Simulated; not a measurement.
The cost of calculations on Si4H10

Si4H10 has 14 atoms, and is taken here with a charge of −1 and with spin multiplicity 2. A run at the CCSD(T)/def2-SVP level (122 basis functions) needed 11 s, on 8 threads of an Arm Neoverse V2.

Neighbour distances: Si–Si 2.35 to 2.48 Å, Si–H 1.51 to 1.53 Å. Single points, run with an electronic-structure code. Settings: def2-SVP (122 functions); unrestricted. Each one ran with 8 threads of an Arm Neoverse V2.

Method   Energy (hartree)  Correlation energy (hartree)  Wall time  Notes
PBE      −1162.97211       –                             1.2 s
SVWN5    −1158.86900       –                             0.67 s
r²SCAN   −1163.48914       –                             3.3 s
HF       −1161.13447       –                             0.89 s
B3LYP    −1163.68212       –                             1.6 s
PBE0-D4  −1163.11294       –                             1.6 s
ωB97M-V  −1163.45913       –                             6.0 s
B2PLYP   −1163.04903       –                             1.9 s      20 frozen orbitals
MP2      −1161.56042       −0.42595                      0.81 s     20 frozen orbitals
RPA@PBE  −1161.96231       −0.87844                      1.6 s      20 frozen orbitals
CCSD(T)  −1161.66674       −0.53226                      11 s       20 frozen orbitals

No ratio to PBE is drawn for the higher levels, because of different settings or searches for a lower state. MP2 gives 80 % of the correlation energy of CCSD(T).

The CCSD(T) run was launched with:
    dft run input.yaml --threads 8 --pin off --max-ram 17400MiB --events-out events.jsonl --progress --plain --runs-dir runs

Each time is the wall time of a single run on a shared host, where other jobs can slow it. The times of the program are those of a development build of December 2026. Unless noted, its times include a search for a lower state from other starts. The results hold for the settings shown, and need not be converged.
